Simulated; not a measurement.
# Cu2Sn at 2 levels of theory: results, times and hardware

The system is a crystal of composition Cu2Sn. A run at the r²SCAN level (6 atoms, 8×8×8 k mesh) took 20 s, on 1 thread of an Intel Xeon Platinum 8259CL (Cascade Lake). Every run below took under five minutes.

Cell: 6 atoms, space group Fd-3m, edges of 5.141 Å, angles of 60°, 16.02 Å³ per atom. Single points with forces and stress, run with an electronic-structure code. Settings: an 8×8×8 k mesh; no spin polarisation. Each run used 1 thread of an Intel Xeon Platinum 8259CL (Cascade Lake).

| Method | Basis | Gap (eV) | Pressure (GPa) | Wall time | Notes |
| --- | --- | --- | --- | --- | --- |
| PBE | PAW, 420 eV | none | 0.0 | 65 s | also bands on a path, DOS, Bader charges and populations |
| r²SCAN | PAW, 500 eV | none | −4.3 | 20 s |  |

No cost ratio is given, since the runs differ in settings.

The r²SCAN run was launched with `dft run input.yaml --threads 1 --pin off --max-ram 2560MiB --backend cpu --events-out ev --progress --plain --runs-dir out`.

Each time is the wall time of a single run on a shared host, where other jobs can slow it. The times of the program are those of a development build of December 2026. The results hold for the settings shown, and need not be converged.
